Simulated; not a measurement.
CClF2Sn: results and run times by method

CClF2Sn has 5 atoms, and is taken here with a charge of −1 and with spin multiplicity 1. A run at the r²SCAN-D4/def2-SVPD level (125 basis functions) needed 2.4 s, on 2 threads of an Arm Neoverse V1. Every run below took under ten seconds.

Neighbour distances include: Sn–Cl 2.63 Å, Sn–F 2.20 Å, Sn–C 2.30 Å, C–Cl 2.01 Å. Single points, run with an electronic-structure code. Each run used 2 threads of an Arm Neoverse V1.

Method     Basis                      Energy (hartree)  Wall time  Notes
r²SCAN-D4  def2-SVPD (125 functions)  −911.94925        2.4 s      no search from other starts; core potential
HF         STO-3G (51 functions)      −6651.12528       0.54 s

No ratio is drawn from the two times, since the runs differ in settings.

The r²SCAN-D4/def2-SVPD run was launched with:
    dft run input.yaml --threads 2 --pin off --max-ram 4350MiB --events-out events.jsonl --progress --plain --runs-dir runs

Each time is the wall time of a single run on a host shared with other jobs, which makes it rough. The program was a development build of December 2026, and later builds may differ in speed. Unless noted, its times include a search for a lower state from other starts. The results hold for the settings shown, and need not be converged.
